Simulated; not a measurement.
# How long does PBE0 take for Ga2H3?

Ga2H3 has 5 atoms, and is taken here with a charge of −1 and with spin multiplicity 3, which need not be its ground state. A run at the PBE0-D4/def2-TZVPD level (135 basis functions) took 2.2 s, on 4 threads of an Arm Neoverse V2. Every run below took under ten seconds.

Neighbour distances: Ga–Ga 2.36 Å, Ga–H 1.56 to 1.57 Å. Single points, run with an electronic-structure code. Settings: def2-TZVPD (135 functions); unrestricted; no search from other starts. Each one ran with 4 threads of an Arm Neoverse V2.

| Method | Energy (hartree) | Wall time | Notes |
| --- | --- | --- | --- |
| PBE-D4 | −3850.89443 | 1.4 s | started from an earlier run |
| r²SCAN-D4 | −3851.46294 | 3.3 s | started from an earlier run |
| PBE0-D4 | −3850.97406 | 2.2 s |  |

No ratio to PBE-D4 is drawn for r²SCAN-D4 or PBE0-D4, because of different settings or a start from an earlier run. The highest filled level lies above zero in at least one run, where the extra charge is then held only by the finite basis.

The PBE0-D4 run was launched with `dft run in.yaml --threads 4 --pin off --events-out ev --progress --plain --max-ram 3916MiB`.

Each time is the wall time of a single run on a shared host, where other jobs can slow it. The program was a development build of December 2026, and later builds may differ in speed. Results belong to these settings; their convergence is not shown here.
